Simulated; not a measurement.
# The cost of calculations on CH2F2Si

CH2F2Si (SMILES [CH]=[SiH-](F)F) has 6 atoms, and is taken here with a charge of −1 and with spin multiplicity 2. A run at the CCSD(T)/def2-SVPD level (106 basis functions) took 16 s, on 2 threads of an Intel Xeon 6975P-C (Granite Rapids). Every run below took under a minute.

Neighbour distances: Si–F 1.68 to 1.70 Å, Si–C 1.77 Å, Si–H 1.50 Å, C–H 1.10 Å. Single points, computed with an electronic-structure code. Settings: unrestricted. Each one ran with 2 threads of an Intel Xeon 6975P-C (Granite Rapids).

| Method | Basis | Energy (hartree) | Correlation energy (hartree) | Wall time | Notes |
| --- | --- | --- | --- | --- | --- |
| PBE0 | def2-TZVPD (178 functions) | −528.30732 | – | 4.8 s | also forces |
| MP2 | def2-TZVPPD (199 functions) | −527.79865 | −0.78045 | 5.4 s | 8 frozen orbitals |
| CCSD(T) | def2-SVPD (106 functions) | −527.29099 | −0.66677 | 16 s | 8 frozen orbitals |

No ratio to PBE0/def2-TZVPD is drawn for MP2/def2-TZVPPD or CCSD(T)/def2-SVPD, since the runs differ in settings.

Another geometry was used too. Neighbour distances: Si–F 1.66 to 1.67 Å, Si–C 1.79 Å, Si–H 1.49 Å, C–H 1.11 Å. Single point, computed with an electronic-structure code. Settings: def2-SVPD (106 functions); unrestricted; no search from other starts. r²SCAN-D4 took 1.6 s on 2 threads of an Intel Xeon 6975P-C (Granite Rapids). Result: energy −528.15082 hartree.

The highest filled level lies above zero in at least one run, where the extra charge is then held only by the finite basis.

The CCSD(T)/def2-SVPD run was launched with `dft run input.yaml --threads 2 --pin off --max-ram 4350MiB --events-out events.jsonl --progress --plain --runs-dir runs`.

Times are wall-clock times, each measured once on a host shared with other jobs, which makes it rough. The times of the program are those of a development build of December 2026. Unless noted, its times include a search for a lower state from other starts. Results belong to these settings; their convergence is not shown here.
